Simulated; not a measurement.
# Hf27HO54F at 3 levels of theory: results, times and hardware

The system is a slab of composition Hf27HO54F. A run at the HSE06-D3(BJ) level (83 atoms, 1×1×1 k mesh) took 20 s, on one NVIDIA H100 GPU and 4 threads of an AMD EPYC 7R13 (Zen 3). Every run below took under a minute.

Cell: 83 atoms, edges of 10.776, 10.776 and 22.832 Å, angles of 90°, 90° and 60°. Single points, computed with an electronic-structure code. Settings: a 1×1×1 k mesh; no spin polarisation. Each run used one NVIDIA H100 GPU and 4 threads of an AMD EPYC 7R13 (Zen 3).
- PBE (plane waves to 420 eV with PAW; also forces): 4.3 s; gap 4.42 eV, largest force 0.620 eV/Å
- r²SCAN (plane waves to 500 eV with PAW; also forces): 4.6 s; gap 4.92 eV, largest force 0.769 eV/Å
- HSE06-D3(BJ) (plane waves to 420 eV with PAW): 20 s; gap 6.09 eV

No ratio to PBE is drawn for r²SCAN or HSE06-D3(BJ), since the runs differ in settings. From PBE to HSE06-D3(BJ) the gap goes from 4.42 to 6.09 eV. The forces show that the atoms are well away from equilibrium.

Each time is the wall time of a single run on a shared host, where other jobs can slow it. Other jobs may have used the GPU too. The times of the program are those of a development build of December 2026. Gaps lie between the cell's highest filled and lowest empty level on the k mesh. The results hold for the settings shown, and need not be converged.
